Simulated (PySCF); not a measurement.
# What ωB97X-D and PBE0 cost for C9H12Si

C9H12Si (SMILES C#CC1=CC=C[SiH]1C(C)C) has 22 atoms, and is taken here as neutral and with spin multiplicity 1. A run at the PBE0/def2-SVP level (204 basis functions) finished in 14 s in PySCF, on 1 thread of an Intel Xeon 6975P-C (Granite Rapids). Every run below took under a minute.

Neighbour distances: Si–C 1.88 to 1.91 Å, C–C 1.20 to 1.53 Å, Si–H 1.47 Å, C–H 1.05 to 1.09 Å. NMR calculation, run with PySCF 2.14.0 (with in-house routines). Settings: pcSseg-1 (237 functions); density fitting; continuum solvent, tetrahydrofuran. ωB97X-D took 46 s on 1 thread of an Intel Xeon 6975P-C (Granite Rapids). Result: mean C shielding 94.9 ppm, mean H shielding 28.61 ppm, HOMO–LUMO gap 7.86 eV.

The geometry is the same as above. Single point, run with PySCF 2.14.0 (with in-house routines). Settings: def2-SVP (204 functions); density fitting; continuum solvent, tetrahydrofuran. PBE0 took 14 s on 1 thread of an Intel Xeon 6975P-C (Granite Rapids). Result: energy −638.69232 hartree, HOMO–LUMO gap 4.46 eV, dipole 1.44 D.

Times are wall-clock times, each measured once on a host shared with other jobs, which makes it rough. Results belong to these settings; their convergence is not shown here.
